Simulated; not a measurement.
# The cost of calculations on CBF3Ga

CBF3Ga has 6 atoms, and is taken here with a charge of +1 and with spin multiplicity 1. A run at the r²SCAN-D4/def2-SVP level (102 basis functions) finished in 1.9 s, on 1 thread of an Intel Xeon 6975P-C (Granite Rapids). Every run below took under ten seconds.

Neighbour distances include: Ga–F 1.74 Å, Ga–C 2.17 Å, C–F 1.31 Å, B–F 1.25 Å. Single points, run with an electronic-structure code. Each one ran with 1 thread of an Intel Xeon 6975P-C (Granite Rapids).

| Method | Basis | Energy (hartree) | HOMO–LUMO gap (eV) | Wall time | Notes |
| --- | --- | --- | --- | --- | --- |
| r²SCAN-D4 | def2-SVP (102 functions) | −2286.31658 | 1.80 | 1.9 s | no search from other starts |
| HF | STO-3G (43 functions) | −2256.51561 | – | 0.34 s |  |

No cost ratio is given, since the runs differ in settings.

The r²SCAN-D4/def2-SVP run was launched with `dft run input.yaml --threads 1 --pin off --max-ram 2610MiB --events-out events.jsonl --progress --plain --runs-dir runs`.

Times are wall-clock times, each measured once on a shared host, where other jobs can slow it. The times of the program are those of a development build of December 2026. Unless noted, its times include a search for a lower state from other starts. Results belong to these settings; their convergence is not shown here.
